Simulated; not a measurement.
Nb5Si3P: results and run times by method

The system is a crystal of composition Nb5Si3P. A run at the r²SCAN level (18 atoms, 5×5×6 k mesh) needed 86 s, on 1 thread of an Intel Xeon Platinum 8375C (Ice Lake). Every run below took under five minutes.

Cell: 18 atoms, space group P6_3/mcm, edges of 7.755, 7.755 and 5.479 Å, angles of 90°, 90° and 120°, 15.86 Å³ per atom. Single points with forces, stress, populations and field gradients, computed with an electronic-structure code. Settings: a 5×5×6 k mesh; no spin polarisation. Each one ran with 1 thread of an Intel Xeon Platinum 8375C (Ice Lake).

Method  Basis        Gap (eV)  Pressure (GPa)  Largest force (eV/Å)  Wall time  Notes
PBE     PAW, 420 eV  none      −0.9            0.080                 40 s
r²SCAN  PAW, 500 eV  none      −2.6            0.126                 86 s       also fields on a grid

No ratio is drawn from the two times, since the runs differ in settings.

The r²SCAN run was launched with:
    dft run input.yaml --threads 1 --pin off --max-ram 2560MiB --backend cpu --events-out ev --progress --plain --runs-dir out

Each time is the wall time of a single run on a host shared with other jobs, which makes it rough. The times of the program are those of a development build of December 2026. The results hold for the settings shown, and need not be converged.
